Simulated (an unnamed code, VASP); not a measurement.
# The cost of calculations on BeSnS2

The system is a crystal of composition BeSnS2. A relaxation of cell and atoms at the r²SCAN+rVV10 level (4 atoms, 8×8×8 k mesh) needed 44 s in the unnamed code, on 2 threads of an Intel Xeon 6975P-C (Granite Rapids).

Starting cell: 4 atoms, space group R-3m, edges of 7.745 Å, angles of 24.6°, 17.67 Å³ per atom. Relaxation of cell and atoms, computed with the unnamed code. Settings: plane waves to 500 eV with PAW; an 8×8×8 k mesh; no spin polarisation. r²SCAN+rVV10 took 44 s on 2 threads of an Intel Xeon 6975P-C (Granite Rapids). Result: relaxed volume 18.13 Å³/atom, no gap.

The cell is the same as at the start above. Single point with forces and stress, computed with VASP 6.6.1. Settings: plane waves to 600 eV with PAW (Be, S, Sn_d); a 6×6×6 k mesh; no spin polarisation; PBEsol. Result: no gap, pressure 0.1 GPa, largest force 0.012 eV/Å.

The r²SCAN+rVV10 run was launched with `dft run input.yaml --threads 2 --pin off --max-ram 2211MiB --backend cpu --events-out ev --progress --plain --runs-dir out`.

Times are wall-clock times, each measured once on a host shared with other jobs, which makes it rough. The unnamed code was a development build of December 2026, and later builds may differ in speed. The results hold for the settings shown, and need not be converged.
